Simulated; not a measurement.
# What HF and r²SCAN cost for CH6BFMgSi

CH6BFMgSi has 11 atoms, and is taken here as neutral and with spin multiplicity 1. A run at the r²SCAN-D4/def2-SVP level (108 basis functions) took 2.4 s, on 2 threads of an Arm Neoverse V1.

Neighbour distances include: Mg–Si 2.51 Å, Mg–F 2.16 Å, Si–C 2.02 Å, B–F 1.39 Å. Single points, computed with an electronic-structure code. Hardware for each run: 2 threads of an Arm Neoverse V1.
- r²SCAN-D4 (def2-SVP, 108 functions; no search from other starts): 2.4 s; energy −655.58711 hartree
- HF (STO-3G, 39 functions): 0.18 s; energy −646.08095 hartree

No ratio is drawn from the two times, since the runs differ in settings.

The r²SCAN-D4/def2-SVP run was launched with `dft run input.yaml --threads 2 --pin off --max-ram 4350MiB --events-out events.jsonl --progress --plain --runs-dir runs`.

Times are wall-clock times, each measured once on a shared host, where other jobs can slow it. The times of the program are those of a development build of December 2026. Unless noted, its times include a search for a lower state from other starts. Results belong to these settings; their convergence is not shown here.
